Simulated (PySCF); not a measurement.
# C8H6S at 2 levels of theory: results, times and hardware

C8H6S (SMILES C#Cc1cc(C=C)cs1) has 15 atoms, and is taken here as neutral and with spin multiplicity 1. An NMR calculation at the PBE0/pcSseg-1 level (190 basis functions) finished in 26 s in PySCF, on 1 thread of an Arm Neoverse V2.

Neighbour distances: C–S 1.71 to 1.75 Å, C–C 1.20 to 1.45 Å, C–H 1.05 to 1.08 Å. NMR calculations with field gradients, run with PySCF 2.14.0 (with in-house routines). Settings: density fitting. Each one ran with 1 thread of an Arm Neoverse V2.
- LC-ωPBE (ANO-RCC-VDZP, 160 functions): 2.0 min; mean C shielding 73.1 ppm, mean H shielding 25.46 ppm, HOMO–LUMO gap 9.66 eV
- PBE0 (pcSseg-1, 190 functions): 26 s; mean C shielding 64.2 ppm, mean H shielding 25.68 ppm, HOMO–LUMO gap 5.19 eV

No cost ratio is given, since the runs differ in settings.

Each time is the wall time of a single run on a shared host, where other jobs can slow it. Results belong to these settings; their convergence is not shown here.
